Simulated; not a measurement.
How long does CCSD(T) take for HfH2O2BrCl?

HfH2O2BrCl (SMILES [OH][Hf]([OH])([Cl])[Br]) has 7 atoms, and is taken here as neutral and with spin multiplicity 1. A run at the CCSD(T)/def2-TZVPP level (236 basis functions) finished in 3.8 min, on 4 threads of an Intel Xeon Platinum 8488C (Sapphire Rapids). Every run below took under five minutes.

Neighbour distances: Hf–Br 2.52 Å, Hf–Cl 2.35 Å, Hf–O 1.89 Å, O–H 0.95 Å. Single points, computed with an electronic-structure code. Settings: core potential. Each run used 4 threads of an Intel Xeon Platinum 8488C (Sapphire Rapids).

Method      Basis                       Energy (hartree)  Correlation energy (hartree)  HOMO–LUMO gap (eV)  Dipole (D)  Wall time  Notes
BLYP-D4     def2-TZVPP (236 functions)  −3234.41693       –                             5.39                –           3.1 s
revPBE-D4   def2-TZVPP (236 functions)  −3234.12682       –                             5.48                –           2.7 s
B97M-V      def2-TZVPP (236 functions)  −3233.80621       –                             6.08                –           6.5 s
r²SCAN-D4   def2-TZVPP (236 functions)  −3234.33661       –                             6.00                3.95        4.7 s      also forces
HSE06-D4    def2-TZVPP (236 functions)  −3233.79577       –                             6.79                –           3.9 s
PBE0-D4     def2-TZVPP (236 functions)  −3233.80705       –                             7.57                –           3.0 s
r²SCAN0-D4  def2-TZVPP (236 functions)  −3234.26327       –                             7.93                –           4.3 s
PBE-QIDH    def2-TZVPP (236 functions)  −3233.31467       –                             –                   –           7.5 s      16 frozen orbitals
MP2         def2-QZVPP (414 functions)  −3232.45528       −1.68795                      –                   –           20 s       16 frozen orbitals
RPA@PBE     def2-TZVPP (236 functions)  −3232.51407       −1.89621                      –                   –           7.5 s      16 frozen orbitals
CCSD(T)     def2-TZVPP (236 functions)  −3232.02279       −1.32518                      –                   –           3.8 min    16 frozen orbitals

With matching settings and hardware, PBE-QIDH/def2-TZVPP took about 2.5 times as long as BLYP-D4/def2-TZVPP, RPA@PBE/def2-TZVPP about 2.5 times and CCSD(T)/def2-TZVPP about 75 times. No ratio to BLYP-D4/def2-TZVPP is drawn for r²SCAN-D4/def2-TZVPP or MP2/def2-QZVPP, since the runs differ in settings.

The CCSD(T)/def2-TZVPP run was launched with:
    dft run in.yaml --threads 4 --pin off --events-out ev --progress --plain --max-ram 10444MiB

Each time is the wall time of a single run on a shared host, where other jobs can slow it. The program was a development build of December 2026, and later builds may differ in speed. Unless noted, its times include a search for a lower state from other starts. The results hold for the settings shown, and need not be converged.
